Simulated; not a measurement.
Timings for C3H6CuF3S: PBE, PBE0 and more

C3H6CuF3S has 14 atoms, and is taken here with a charge of −1 and with spin multiplicity 2. A run at the PBE0-D4/def2-SVP level (163 basis functions) took 30 s, on 4 threads of an Arm Neoverse V2. Every run below took under a minute.

Neighbour distances include: Cu–S 2.23 Å, Cu–C 1.94 Å, C–S 1.83 Å, C–F 1.38 Å. Single points, run with an electronic-structure code. Settings: def2-SVP (163 functions); unrestricted; no search from other starts. Each one ran with 4 threads of an Arm Neoverse V2.

Method    Energy (hartree)  Wall time  Notes
PBE-D4    −2454.61806       14 s       started from an earlier run
BHLYP-D4  −2455.20684       16 s       started from an earlier run
PBE0-D4   −2454.65845       30 s

No ratio to PBE-D4 is drawn for BHLYP-D4 or PBE0-D4, because of different settings or a start from an earlier run. The highest filled level lies above zero in at least one run, where the extra charge is then held only by the finite basis.

The PBE0-D4 run was launched with:
    dft run in.yaml --threads 4 --pin off --events-out ev --progress --plain --max-ram 4787MiB

Times are wall-clock times, each measured once on a host shared with other jobs, which makes it rough. The times of the program are those of a development build of December 2026. The results hold for the settings shown, and need not be converged.
